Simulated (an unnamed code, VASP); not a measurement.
# What PBE and PBE0 cost for GaSb

The system is a crystal of composition GaSb. A run at the PBE0 level (2 atoms, 5×5×5 k mesh) finished in 18 s in the unnamed code, on one NVIDIA H100 GPU and 2 threads of an AMD EPYC 7R13 (Zen 3).

Cell: 2 atoms, space group I-4m2, edges of 4.206 Å, angles of 98.2°, 98.2° and 135.6°, 24.12 Å³ per atom. Single points with forces and stress, computed with the unnamed code. Settings: no spin polarisation.

| Method | Basis | k mesh | Gap (eV) | Pressure (GPa) | Wall time | Hardware | Notes |
| --- | --- | --- | --- | --- | --- | --- | --- |
| PBE | PAW, 420 eV | 6×6×6 | none | 0.4 | 3.3 s | 1 thread, Intel Xeon at 2.7 GHz |  |
| r²SCAN | PAW, 500 eV | 10×10×10 | none | −1.5 | 20 s | 2 threads, Intel Xeon at 2.7 GHz | also bands on a path and band characters |
| HF | PAW, 420 eV | 5×5×5 | none | 3.4 | 75 s | 2 threads, Intel Xeon Platinum 8259CL (Cascade Lake) |  |
| PBE0 | PAW, 420 eV | 5×5×5 | none | −1.9 | 18 s | 1 × NVIDIA H100 + 2 threads, AMD EPYC 7R13 (Zen 3) |  |
| r²SCAN0 | PAW, 500 eV | 5×5×5 | none | −2.1 | 78 s | 2 threads, Intel Xeon Platinum 8259CL (Cascade Lake) |  |
| r²SCAN50 | PAW, 500 eV | 5×5×5 | none | −3.3 | 94 s | 2 threads, Intel Xeon Platinum 8259CL (Cascade Lake) |  |

No ratio to PBE is drawn for the higher levels, since the runs differ in hardware and settings.

The cell is the same as above. Single points with forces and stress, computed with VASP 6.6.1. Settings: plane waves to 520 eV with PAW (Ga_d, Sb); no spin polarisation.

| Method | k mesh | Gap (eV) | Pressure (GPa) | Hardware |
| --- | --- | --- | --- | --- |
| PBE | 10×10×10 | none | 0.1 | 1 MPI rank, Intel Xeon 6975P-C (Granite Rapids) |
| r²SCAN | 10×10×10 | none | −1.5 | 1 MPI rank, Intel Xeon 6975P-C (Granite Rapids) |
| HF | 5×5×5 | none | −23.7 | 1 × NVIDIA H100 + 1 MPI rank, Intel Xeon Platinum 8481C (Sapphire Rapids) |
| HSE06 | 5×5×5 | none | −2.1 | 1 MPI rank, Intel Xeon 6975P-C (Granite Rapids) |

The starting cell is the same as above. Relaxations of cell and atoms, run with the unnamed code. Settings: plane waves to 420 eV with PAW; no spin polarisation.

| Method | k mesh | Relaxed volume (Å³/atom) | Gap (eV) | Wall time | Hardware | Notes |
| --- | --- | --- | --- | --- | --- | --- |
| PBE | 10×10×10 | 24.16 | none | 38 s | 2 threads, Intel Xeon at 2.7 GHz |  |
| HSE06 | 5×5×5 | 23.56 | none | 90 s | 1 × NVIDIA H100 + 2 threads, AMD EPYC 7R13 (Zen 3) | also fields on a grid |

No cost ratio is given, since the runs differ in hardware and settings.

Starting cell: 2 atoms, space group I-4m2, edges of 4.206 Å, angles of 98.2°, 98.2° and 135.6°, 24.12 Å³ per atom. Relaxations of cell and atoms, computed with the unnamed code. Settings: a 20×20×20 k mesh; no spin polarisation.

| Method | Basis | Relaxed volume (Å³/atom) | Gap (eV) | Wall time | Hardware |
| --- | --- | --- | --- | --- | --- |
| PBE | PAW, 420 eV | 24.17 | none | 4.2 min | 1 thread, Intel Xeon 6975P-C (Granite Rapids) |
| r²SCAN | PAW, 500 eV | 23.47 | none | 10 min | 1 thread, Intel Xeon Platinum 8488C (Sapphire Rapids) |

No ratio is drawn from the two times, since the runs differ in hardware and settings.

The r²SCAN (unnamed code, relaxation) run was launched with `dft run input.yaml --threads 1 --pin off --max-ram 3072MiB --backend cpu --events-out ev --progress --plain --runs-dir out`.

Times are wall-clock times, each measured once on a host shared with other jobs, which makes it rough. Other jobs may have used the GPU too. The times of the unnamed code are those of a development build of December 2026. The 5×5×5 mesh is coarse, and a denser one would cost more. The results hold for the settings shown, and need not be converged.
